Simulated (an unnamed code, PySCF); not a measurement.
# How long does CCSD(T) take for C4H8Br2?

C4H8Br2 (SMILES CC(C)(Br)CBr) has 14 atoms, and is taken here as neutral and with spin multiplicity 1. A run at the CCSD(T)/def2-TZVPP level (332 basis functions) finished in 12 s in the unnamed code, on one NVIDIA H100 GPU and 2 threads of an AMD EPYC 7R13 (Zen 3).

Neighbour distances: C–Br 1.96 to 1.99 Å, C–C 1.51 to 1.52 Å, C–H 1.09 Å. Single points, computed with the unnamed code. Hardware for each run: one NVIDIA H100 GPU and 2 threads of an AMD EPYC 7R13 (Zen 3).

| Method | Basis | Energy (hartree) | Correlation energy (hartree) | HOMO–LUMO gap (eV) | Dipole (D) | Wall time | Notes |
| --- | --- | --- | --- | --- | --- | --- | --- |
| BLYP-D4 | def2-TZVPP (332 functions) | −5305.60966 | – | 4.95 | – | 2.4 s |  |
| revPBE-D4 | def2-TZVPP (332 functions) | −5305.17457 | – | 5.03 | – | 2.5 s |  |
| B97M-V | def2-TZVPP (332 functions) | −5304.71096 | – | 5.75 | – | 6.0 s |  |
| r²SCAN-D4 | def2-TZVPP (332 functions) | −5305.50461 | – | 5.50 | 0.80 | 4.1 s | also forces |
| HSE06-D4 | def2-TZVPP (332 functions) | −5304.84909 | – | 6.50 | – | 5.0 s |  |
| PBE0-D4 | def2-TZVPP (332 functions) | −5304.85087 | – | 7.28 | – | 3.8 s |  |
| r²SCAN0-D4 | def2-TZVPP (332 functions) | −5305.49079 | – | 7.59 | – | 3.2 s |  |
| B2PLYP | def2-TZVPP (332 functions) | −5304.70973 | – | – | – | 4.4 s | 22 frozen orbitals |
| MP2 | def2-QZVPP (646 functions) | −5303.07493 | −1.94025 | – | – | 8.5 s | 22 frozen orbitals |
| RPA@PBE | def2-TZVPP (332 functions) | −5302.94726 | −1.98819 | – | – | 5.5 s | 22 frozen orbitals |
| CCSD(T) | def2-TZVPP (332 functions) | −5302.38472 | −1.35558 | – | – | 12 s | 22 frozen orbitals |

No ratio to BLYP-D4/def2-TZVPP is drawn for the higher levels, because of different settings or a GPU on a shared host.

Neighbour distances: C–Br 1.96 to 1.99 Å, C–C 1.51 to 1.52 Å, C–H 1.09 Å. Single points, run with PySCF 2.14.0. Settings: def2-SVP (160 functions). Hardware for each run: 1 thread of an Intel Xeon at 2.7 GHz.

| Method | Energy (hartree) | HOMO–LUMO gap (eV) | Dipole (D) | Notes |
| --- | --- | --- | --- | --- |
| PBE | −5303.83063 | 5.02 | 0.65 |  |
| r²SCAN | −5304.71497 | 5.51 | 0.74 |  |
| PBE0 | −5304.04338 | 7.34 | 0.70 |  |
| B2PLYP | −5303.83868 | – | – | 22 frozen orbitals |

The CCSD(T)/def2-TZVPP run was launched with `dft run in.yaml --threads 2 --pin off --events-out ev --progress --plain --max-ram 32768MiB --backend cuda --devices 0, --max-vram 18GiB`.

Each time is the wall time of a single run on a host shared with other jobs, which makes it rough. Other jobs may have used the GPU too. The unnamed code was a development build of December 2026, and later builds may differ in speed. Unless noted, its times include a search for a lower state from other starts. Results belong to these settings; their convergence is not shown here.
